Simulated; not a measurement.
# How long does r²SCAN take for C3H7FO3Si?

C3H7FO3Si (SMILES COC(=O)CO[SiH2]F) has 15 atoms, and is taken here as neutral and with spin multiplicity 1. A run at the r²SCAN-D4/def2-SVP level (151 basis functions) finished in 1.7 s, on 4 threads of an Arm Neoverse V2.

Neighbour distances include: Si–F 1.59 Å, Si–O 1.61 Å, C–O 1.20 to 1.42 Å, C–C 1.53 Å. Single points, computed with an electronic-structure code. Each run used 4 threads of an Arm Neoverse V2.
- r²SCAN-D4 (def2-SVP, 151 functions; no search from other starts): 1.7 s; energy −732.94565 hartree
- HF (STO-3G, 51 functions): 0.18 s; energy −721.47911 hartree

No ratio is drawn from the two times, since the runs differ in settings.

The r²SCAN-D4/def2-SVP run was launched with `dft run input.yaml --threads 4 --pin off --max-ram 7830MiB --events-out events.jsonl --progress --plain --runs-dir runs`.

Each time is the wall time of a single run on a shared host, where other jobs can slow it. The times of the program are those of a development build of December 2026. Unless noted, its times include a search for a lower state from other starts. The results hold for the settings shown, and need not be converged.
